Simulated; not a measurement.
# How long does PBE0 take for CH2AlGaO?

CH2AlGaO has 6 atoms, and is taken here as neutral and with spin multiplicity 3, which need not be its ground state. A run at the PBE0/def2-TZVPD level (192 basis functions) needed 22 s, on 2 threads of an Arm Neoverse V1. Every run below took under a minute.

Neighbour distances include: Ga–O 2.29 Å, Ga–C 2.07 Å, Al–O 1.73 Å, C–O 1.41 Å. Single point, computed with an electronic-structure code. Settings: def2-TZVPD (192 functions); unrestricted. PBE0 took 22 s on 2 threads of an Arm Neoverse V1. Result: energy −2281.29417 hartree.

Another geometry was used too. Neighbour distances include: Ga–O 2.35 Å, Ga–C 2.14 Å, Al–O 1.64 Å, C–O 1.49 Å. Single point, computed with an electronic-structure code. Settings: def2-SVP (88 functions); unrestricted; no search from other starts. r²SCAN-D4 took 3.3 s on 2 threads of an Arm Neoverse V1. Result: energy −2281.21344 hartree.

The PBE0/def2-TZVPD run was launched with `dft run input.yaml --threads 2 --pin off --max-ram 4350MiB --events-out events.jsonl --progress --plain --runs-dir runs`.

Times are wall-clock times, each measured once on a shared host, where other jobs can slow it. The times of the program are those of a development build of December 2026. Unless noted, its times include a search for a lower state from other starts. Results belong to these settings; their convergence is not shown here.
